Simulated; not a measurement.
# CaGeS2: results and run times by method

The system is a crystal of composition CaGeS2. A run at the HSE06 level (4 atoms, 4×4×4 k mesh) needed 29 s, on 4 threads of an Intel Xeon 6975P-C (Granite Rapids). Every run below took under a minute.

Cell: 4 atoms, space group R-3m, edges of 6.856 Å, angles of 33.4°, 21.79 Å³ per atom. Single points, computed with an electronic-structure code. Settings: no spin polarisation. Each run used 4 threads of an Intel Xeon 6975P-C (Granite Rapids).
- PBE (plane waves to 420 eV with PAW; 8×8×8 mesh; also optical spectra): 15 s; gap 1.62 eV
- r²SCAN (plane waves to 500 eV with PAW; 8×8×8 mesh; also fields on a grid and optical spectra): 36 s; gap 1.88 eV
- HSE06 (plane waves to 420 eV with PAW; 4×4×4 mesh; also forces, stress and bands on a path): 29 s; gap 2.25 eV, pressure −0.1 GPa, largest force 0.045 eV/Å

No ratio to PBE is drawn for r²SCAN or HSE06, since the runs differ in settings.

The HSE06 run was launched with `dft run input.yaml --threads 4 --pin off --max-ram 3686MiB --backend cpu --events-out ev --progress --plain --runs-dir out`.

Each time is the wall time of a single run on a shared host, where other jobs can slow it. The times of the program are those of a development build of December 2026. Gaps are read on the k mesh, which can miss the band edges. The results hold for the settings shown, and need not be converged.
